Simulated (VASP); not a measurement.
# Ti: results and run times by method

The system is a periodic cell of composition Ti. A run at the r²SCAN level (1 atom, 1×1×1 k mesh) took 3.4 min in VASP, with 1 MPI rank on an Intel Xeon 6975P-C (Granite Rapids). Every run below took under five minutes.

Cell: 1 atom, edges of 9.000, 9.350 and 9.700 Å, angles of 90°. Single point with populations and fields on a grid, run with VASP 6.6.1. Settings: plane waves to 400 eV with PAW (Ti_sv); a 1×1×1 k mesh; spin-polarised. PBE took 3.1 min with 1 MPI rank on an Intel Xeon 6975P-C (Granite Rapids). Result: no gap, net moment 3.97 μB.

Another structure of this composition: 1 atom, edges of 9.000, 9.270 and 9.540 Å, angles of 90°. Single point with populations, run with VASP 6.6.1. Settings: plane waves to 440 eV with PAW (Ti_sv); a 1×1×1 k mesh; spin-polarised. r²SCAN took 3.4 min with 1 MPI rank on an Intel Xeon 6975P-C (Granite Rapids). Result: no gap, net moment 4.00 μB.

The time of r²SCAN includes a first step with PBE, which took 52 s. A busy host probably lengthened the run of r²SCAN.

Each step of the r²SCAN run was launched with `mpirun -np 1 vasp_gam > vasp.out`.

Each time is the wall time of a single run on a shared host, where other jobs can slow it. The 1×1×1 mesh is coarse, and a denser one would cost more. The results hold for the settings shown, and need not be converged.
